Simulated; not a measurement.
# C2H2NSi: results and run times by method

C2H2NSi has 6 atoms, and is taken here with a charge of +1 and with spin multiplicity 1. A run at the CCSD(T)/def2-TZVPP level (163 basis functions) needed 23 s, on 2 threads of an Arm Neoverse V2. Every run below took under a minute.

Neighbour distances: Si–N 1.77 Å, Si–C 1.71 to 1.97 Å, C–N 1.20 Å, C–H 1.09 Å. Single points, computed with an electronic-structure code. Settings: def2-TZVPP (163 functions). Hardware for each run: 2 threads of an Arm Neoverse V2.
- PBE-D4: 1.6 s; energy −420.95466 hartree
- r²SCAN-D4: 3.2 s; energy −421.15352 hartree
- B3LYP-D4: 2.1 s; energy −421.28210 hartree
- PBE0-D4: 1.9 s; energy −420.97294 hartree, HOMO–LUMO gap 3.94 eV
- ωB97M-V: 6.5 s; energy −421.19689 hartree
- CCSD(T) (8 frozen orbitals): 23 s; energy −420.53815 hartree, correlation energy −0.63457 hartree

On like hardware and at like settings, r²SCAN-D4 took about 2.0 times as long as PBE-D4, ωB97M-V about 4.2 times and CCSD(T) about 15 times.

The CCSD(T) run was launched with `dft run in.yaml --threads 2 --pin off --events-out ev --progress --plain --max-ram 4352MiB`.

Times are wall-clock times, each measured once on a host shared with other jobs, which makes it rough. The times of the program are those of a development build of December 2026. Unless noted, its times include a search for a lower state from other starts. The results hold for the settings shown, and need not be converged.
